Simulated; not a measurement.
The cost of calculations on B3N3H5SBr

B3N3H5SBr (SMILES SN1BNBNB1Br) has 13 atoms, and is taken here as neutral and with spin multiplicity 1. A run at the CCSD(T)/def2-SVP level (159 basis functions) took 2.9 min, on 2 threads of an Intel Xeon at 2.5 GHz (Skylake/Cascade Lake). Every run below took under five minutes.

Neighbour distances include: B–Br 1.93 Å, N–S 1.73 Å, B–N 1.42 to 1.44 Å, S–H 1.35 Å. Single points, run with an electronic-structure code. Each run used 2 threads of an Intel Xeon at 2.5 GHz (Skylake/Cascade Lake).

Method   Basis                       Energy (hartree)  Correlation energy (hartree)  Wall time  Notes
MP2      def2-TZVPP (346 functions)  −3211.98781       −1.34467                      53 s       20 frozen orbitals
CCSD(T)  def2-SVP (159 functions)    −3211.10000       −1.17774                      2.9 min    20 frozen orbitals

No cost ratio is given, since the runs differ in settings.

Another geometry was used too. Neighbour distances include: B–Br 1.90 Å, N–S 1.75 Å, B–N 1.41 to 1.43 Å, S–H 1.34 Å. Single point, computed with an electronic-structure code. Settings: def2-SVP (159 functions); no search from other starts. r²SCAN-D4 took 6.9 s on 2 threads of an Intel Xeon at 2.5 GHz (Skylake/Cascade Lake). Result: energy −3213.64575 hartree, HOMO–LUMO gap 4.98 eV.

The CCSD(T)/def2-SVP run was launched with:
    dft run input.yaml --threads 2 --pin off --max-ram 5220MiB --events-out events.jsonl --progress --plain --runs-dir runs

Times are wall-clock times, each measured once on a host shared with other jobs, which makes it rough. The program was a development build of December 2026, and later builds may differ in speed. Unless noted, its times include a search for a lower state from other starts. The results hold for the settings shown, and need not be converged.
